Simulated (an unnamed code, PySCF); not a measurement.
# C4H6ClFO2: results and run times by method

C4H6ClFO2 (SMILES FC1OCC(Cl)CO1) has 14 atoms, and is taken here as neutral and with spin multiplicity 1.

Neighbour distances include: C–Cl 1.77 Å, C–F 1.34 Å, C–O 1.38 to 1.41 Å, C–C 1.53 Å. Single points, computed with the unnamed code. Each run used 4 threads of an Arm Neoverse V1.
- r²SCAN-D4 (def2-SVP, 146 functions; no search from other starts): 2.3 s; energy −865.83292 hartree
- HF (STO-3G, 50 functions): 0.22 s; energy −853.44695 hartree

No cost ratio is given, since the runs differ in settings.

Another geometry was used too. Neighbour distances include: C–Cl 1.79 Å, C–F 1.40 Å, C–O 1.36 to 1.42 Å, C–C 1.53 Å. TDDFT calculation with polarisability, run with PySCF 2.14.0 (with in-house routines). Settings: def2-SVPD (224 functions); density fitting; PBE0 (6 singlets and 2 triplets). Result: lowest singlet excitation 7.20 eV, HOMO–LUMO gap 8.66 eV.

The r²SCAN-D4/def2-SVP run was launched with `dft run input.yaml --threads 4 --pin off --max-ram 7830MiB --events-out events.jsonl --progress --plain --runs-dir runs`.

Each time is the wall time of a single run on a host shared with other jobs, which makes it rough. The unnamed code was a development build of December 2026, and later builds may differ in speed. Unless noted, its times include a search for a lower state from other starts. Results belong to these settings; their convergence is not shown here.
